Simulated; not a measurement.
# How long does PBE0 take for InGaP2?

InGaP2 has 4 atoms, and is taken here with a charge of −1 and with spin multiplicity 2. A run at the PBE0-D4/def2-TZVPD level (196 basis functions) took 7.5 s, on 4 threads of an Arm Neoverse V1.

Neighbour distances: In–P 2.80 Å, Ga–P 2.56 Å, P–P 2.09 Å. Single points, computed with an electronic-structure code. Settings: def2-TZVPD (196 functions); unrestricted; no search from other starts; core potential. Hardware for each run: 4 threads of an Arm Neoverse V1.

| Method | Energy (hartree) | Wall time | Notes |
| --- | --- | --- | --- |
| PBE-D4 | −2797.24420 | 4.6 s | started from an earlier run |
| r²SCAN-D4 | −2797.83583 | 12 s | started from an earlier run |
| PBE0-D4 | −2797.32223 | 7.5 s |  |

No ratio to PBE-D4 is drawn for r²SCAN-D4 or PBE0-D4, because of different settings or a start from an earlier run. The highest filled level lies above zero in at least one run, where the extra charge is then held only by the finite basis.

The PBE0-D4 run was launched with `dft run in.yaml --threads 4 --pin off --events-out ev --progress --plain --max-ram 4787MiB`.

Times are wall-clock times, each measured once on a host shared with other jobs, which makes it rough. The times of the program are those of a development build of December 2026. The results hold for the settings shown, and need not be converged.
